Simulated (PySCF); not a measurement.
Timings for C5H6NO: HF, PBE0 and more

C5H6NO (SMILES [OH2+]c1cccnc1) has 13 atoms, and is taken here with a charge of +1 and with spin multiplicity 1. A run at the PBE0-D3(BJ)/def2-TZVP level (253 basis functions) finished in 25 s in PySCF, on 1 thread of an Arm Neoverse N1. Every run below took under a minute.

Neighbour distances include: C–O 1.47 Å, C–N 1.32 to 1.33 Å, C–C 1.38 to 1.40 Å, O–H 0.98 Å. Single points, computed with PySCF 2.14.0 (with in-house routines). Settings: def2-TZVP (253 functions); density fitting. Hardware for each run: 1 thread of an Arm Neoverse N1.

Method       Energy (hartree)  HOMO–LUMO gap (eV)  Wall time
HF           −321.96173        11.70               9.4 s
LC-ωPBE      −323.68306        11.31               51 s
PBE0-D3(BJ)  −323.54941        6.26                25 s

With matching settings and hardware, PBE0-D3(BJ) took about 2.6 times as long as HF.

Times are wall-clock times, each measured once on a shared host, where other jobs can slow it. The results hold for the settings shown, and need not be converged.
